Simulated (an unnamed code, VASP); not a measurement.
# The cost of calculations on HgGe3S4

The system is a crystal of composition HgGe3S4. A relaxation of cell and atoms at the r²SCAN+rVV10 level (8 atoms, 4×4×4 k mesh) took 73 min in VASP, with 1 MPI rank on an AMD EPYC (Zen 3).

Starting cell: 8 atoms, space group P-43m, edges of 6.215 Å, angles of 90°, 30.01 Å³ per atom. Relaxation of cell and atoms, run with VASP 6.6.1. Settings: plane waves to 550 eV with PAW (Ge_d, Hg, S); a 4×4×4 k mesh; no spin polarisation. r²SCAN+rVV10 took 73 min with 1 MPI rank on an AMD EPYC (Zen 3). Result: relaxed volume 30.00 Å³/atom, gap 0.46 eV.

The time of r²SCAN+rVV10 includes a first relaxation with PBE, which took 17 min.

Starting cell: 8 atoms, space group P1, edges of 5.993, 5.997 and 5.977 Å, angles of 90.7°, 89.9° and 90.1°, 26.85 Å³ per atom. Relaxation of cell and atoms, computed with the unnamed code. Settings: plane waves to 420 eV with PAW; a 4×4×4 k mesh; no spin polarisation; PBEsol. Result: relaxed volume 19.60 Å³/atom, no gap.

Each step of the r²SCAN+rVV10 run was launched with `mpirun -np 1 vasp_std > vasp.out`.

Times are wall-clock times, each measured once on a host shared with other jobs, which makes it rough. The unnamed code was a development build of December 2026. Gaps are read on the k mesh, which can miss the band edges. Results belong to these settings; their convergence is not shown here.
